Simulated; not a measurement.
# What HF and r²SCAN cost for C2H3BK

C2H3BK has 7 atoms, and is taken here with a charge of +1 and with spin multiplicity 1. A run at the r²SCAN-D4/def2-SVP level (81 basis functions) needed 50 s, on 1 thread of an AMD EPYC (Zen 3).

Neighbour distances: K–C 2.68 Å, B–C 1.32 Å, C–H 1.07 Å. No bond of normal length joins CBK and CH3, which come within 6.94 Å. Single points, run with an electronic-structure code. Each run used 1 thread of an AMD EPYC (Zen 3).

| Method | Basis | Energy (hartree) | Wall time | Notes |
| --- | --- | --- | --- | --- |
| r²SCAN-D4 | def2-SVP (81 functions) | −701.93373 | 50 s | no search from other starts |
| HF | STO-3G (31 functions) | −693.29959 | 4.5 s |  |

No cost ratio is given, since the runs differ in settings. A busy host probably lengthened the run of HF/STO-3G.

The r²SCAN-D4/def2-SVP run was launched with `dft run input.yaml --threads 1 --pin off --max-ram 2610MiB --events-out events.jsonl --progress --plain --runs-dir runs`.

Times are wall-clock times, each measured once on a host shared with other jobs, which makes it rough. The times of the program are those of a development build of December 2026. Unless noted, its times include a search for a lower state from other starts. The results hold for the settings shown, and need not be converged.
